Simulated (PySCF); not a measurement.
# What PBE and PBE0 cost for C4H7FSe

C4H7FSe (SMILES CC1(F)CC[Se]1) has 13 atoms, and is taken here as neutral and with spin multiplicity 1. A TDDFT calculation at the PBE0/def2-SVPD level (200 basis functions) needed 38 s in PySCF, on 1 thread of an Intel Xeon Platinum 8259CL (Cascade Lake). Every run below took under a minute.

Neighbour distances: C–Se 1.99 to 2.02 Å, C–F 1.37 Å, C–C 1.51 to 1.53 Å, C–H 1.09 Å. TDDFT calculations with polarisability, computed with PySCF 2.14.0 (with in-house routines). Settings: density fitting. Each one ran with 1 thread of an Intel Xeon Platinum 8259CL (Cascade Lake).
- PBE (3-21G, 81 functions; 3 singlets and 2 triplets): 17 s; lowest singlet excitation 3.87 eV, HOMO–LUMO gap 3.60 eV
- PBE0 (def2-SVPD, 200 functions; 6 singlets and 2 triplets): 38 s; lowest singlet excitation 3.82 eV, HOMO–LUMO gap 5.48 eV

No cost ratio is given, since the runs differ in settings.

Times are wall-clock times, each measured once on a shared host, where other jobs can slow it. The results hold for the settings shown, and need not be converged.
